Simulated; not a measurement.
# Timings for Re8S16: PBE, r²SCAN and more

The system is a slab of composition Re8S16. A relaxation of the atoms and part of the cell at the r²SCAN-D3(BJ) level (24 atoms, 6×6×1 k mesh) finished in 17 min, on 8 threads of an Intel Xeon Platinum 8259CL (Cascade Lake).

Starting cell: 24 atoms, edges of 6.356, 6.459 and 39.000 Å, angles of 90°, 90° and 61.2°. Relaxations of the atoms and part of the cell, run with an electronic-structure code. Settings: a 6×6×1 k mesh; no spin polarisation. Each one ran with 8 threads of an Intel Xeon Platinum 8259CL (Cascade Lake).

| Method | Basis | Gap (eV) | Wall time |
| --- | --- | --- | --- |
| PBE | PAW (an earlier set), 420 eV | 1.40 | 14 min |
| PBEsol | PAW (an earlier set), 420 eV | 1.38 | 7.1 min |
| r²SCAN-D3(BJ) | PAW (an earlier set), 500 eV | 1.45 | 17 min |

No ratio to PBE is drawn for r²SCAN-D3(BJ), since the runs differ in settings.

The r²SCAN-D3(BJ) run was launched with `dft run input.yaml --threads 8 --pin off --max-ram 30720MiB --backend cpu --events-out ev --progress --plain --runs-dir out`.

Each time is the wall time of a single run on a shared host, where other jobs can slow it. The program was a development build of December 2026, and later builds may differ in speed. Gaps lie between the cell's highest filled and lowest empty level on the k mesh. Results belong to these settings; their convergence is not shown here.
